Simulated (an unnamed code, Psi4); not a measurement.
# Timings for C4H4Ge: PBE, CCSD(T) and more

C4H4Ge (SMILES C#[C][GeH2][C]#C) has 9 atoms, and is taken here as neutral and with spin multiplicity 1. A run at the CCSD(T)/def2-TZVPP level (228 basis functions) took 2.0 min in the unnamed code, on 4 threads of an Arm Neoverse V1.

Neighbour distances: Ge–C 1.90 Å, C–C 1.20 Å, Ge–H 1.53 Å, C–H 1.07 Å. Single points, run with the unnamed code. Hardware for each run: 4 threads of an Arm Neoverse V1.

| Method | Basis | Energy (hartree) | Correlation energy (hartree) | HOMO–LUMO gap (eV) | Dipole (D) | Wall time | Notes |
| --- | --- | --- | --- | --- | --- | --- | --- |
| LDA | def2-TZVPP (228 functions) | −2227.13597 | – | 5.80 | – | 1.1 s |  |
| BLYP-D4 | def2-TZVPP (228 functions) | −2231.76532 | – | 5.85 | – | 1.8 s |  |
| B97M-V | def2-TZVPP (228 functions) | −2231.36892 | – | 6.35 | – | 8.0 s |  |
| r²SCAN-D4 | def2-TZVPP (228 functions) | −2231.64452 | – | 6.34 | 0.15 | 4.0 s | also forces |
| HSE06-D4 | def2-TZVPP (228 functions) | −2231.28550 | – | 7.22 | – | 2.7 s |  |
| PBE0-D4 | def2-TZVPP (228 functions) | −2231.29436 | – | 8.01 | – | 2.6 s |  |
| r²SCANh-D4 | def2-TZVPP (228 functions) | −2231.62806 | – | 7.13 | – | 4.1 s |  |
| B2PLYP | def2-TZVPP (228 functions) | −2231.25323 | – | – | – | 4.9 s | 13 frozen orbitals |
| MP2 | def2-QZVPP (437 functions) | −2230.30315 | −1.15216 | – | – | 18 s | 13 frozen orbitals |
| RPA@PBE | def2-TZVPP (228 functions) | −2230.39286 | −1.35168 | – | – | 4.1 s | 13 frozen orbitals |
| CCSD(T) | def2-TZVPP (228 functions) | −2230.01899 | −0.91572 | – | – | 2.0 min | 13 frozen orbitals |

With matching settings and hardware, B2PLYP/def2-TZVPP took about 4.4 times as long as LDA/def2-TZVPP, RPA@PBE/def2-TZVPP about 3.7 times and CCSD(T)/def2-TZVPP about 110 times. No ratio to LDA/def2-TZVPP is drawn for r²SCAN-D4/def2-TZVPP or MP2/def2-QZVPP, since the runs differ in settings.

Neighbour distances: Ge–C 1.90 Å, C–C 1.20 Å, Ge–H 1.53 Å, C–H 1.07 Å. Single points, computed with Psi4 1.11. Settings: density fitting. Each run used 2 threads of an Intel Xeon 6975P-C (Granite Rapids).

| Method | Basis | Energy (hartree) | Correlation energy (hartree) | HOMO–LUMO gap (eV) | Dipole (D) | Notes |
| --- | --- | --- | --- | --- | --- | --- |
| PBE-D4 | def2-TZVPP (228 functions) | −2231.23060 | – | 5.87 | 0.12 |  |
| r²SCAN-D4 | def2-TZVPP (228 functions) | −2231.64440 | – | 6.33 | 0.16 |  |
| ωB97M-V | def2-TZVPP (228 functions) | −2231.57476 | – | 12.27 | 0.14 |  |
| MP2 | def2-QZVPP (437 functions) | −2230.30276 | −1.15189 | – | – | 13 frozen orbitals; density fitting for correlation |
| CCSD(T) | def2-TZVPP (228 functions) | −2230.01940 | −0.91624 | – | – | 13 frozen orbitals; density fitting for correlation |

No ratio to PBE-D4/def2-TZVPP is drawn for the higher levels, since the runs differ in settings.

The CCSD(T)/def2-TZVPP (unnamed code) run was launched with `dft run in.yaml --threads 4 --pin off --events-out ev --progress --plain --max-ram 10444MiB`.

Each time is the wall time of a single run on a shared host, where other jobs can slow it. The times of the unnamed code are those of a development build of December 2026. Unless noted, its times include a search for a lower state from other starts. The results hold for the settings shown, and need not be converged.
